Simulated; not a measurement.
# How long does CCSD(T) take for C4H9FSi?

C4H9FSi (SMILES C=C[Si](C)(C)F) has 15 atoms, and is taken here as neutral and with spin multiplicity 3, which need not be its ground state. A run at the CCSD(T)/def2-SVP level (133 basis functions) finished in 66 s, on 2 threads of an Intel Xeon 6975P-C (Granite Rapids). Every run below took under five minutes.

Neighbour distances: Si–F 1.65 Å, Si–C 1.87 Å, C–C 1.45 Å, C–H 1.10 to 1.11 Å. Single points, run with an electronic-structure code. Settings: unrestricted. Each one ran with 2 threads of an Intel Xeon 6975P-C (Granite Rapids).

| Method | Basis | Energy (hartree) | Correlation energy (hartree) | Wall time | Notes |
| --- | --- | --- | --- | --- | --- |
| MP2 | def2-TZVPP (323 functions) | −546.22233 | −1.00646 | 16 s | 10 frozen orbitals |
| CCSD(T) | def2-SVP (133 functions) | −545.69666 | −0.88963 | 66 s | 10 frozen orbitals |

No cost ratio is given, since the runs differ in settings.

Another geometry was used too. Neighbour distances: Si–F 1.64 Å, Si–C 1.87 Å, C–C 1.34 Å, C–H 1.10 Å. Single point, computed with an electronic-structure code. Settings: def2-SVPD (199 functions); unrestricted. PBE0 took 10 s on 2 threads of an Intel Xeon 6975P-C (Granite Rapids). Result: energy −546.41555 hartree.

The CCSD(T)/def2-SVP run was launched with `dft run input.yaml --threads 2 --pin off --max-ram 5220MiB --events-out events.jsonl --progress --plain --runs-dir runs`.

Each time is the wall time of a single run on a host shared with other jobs, which makes it rough. The times of the program are those of a development build of December 2026. Unless noted, its times include a search for a lower state from other starts. Results belong to these settings; their convergence is not shown here.
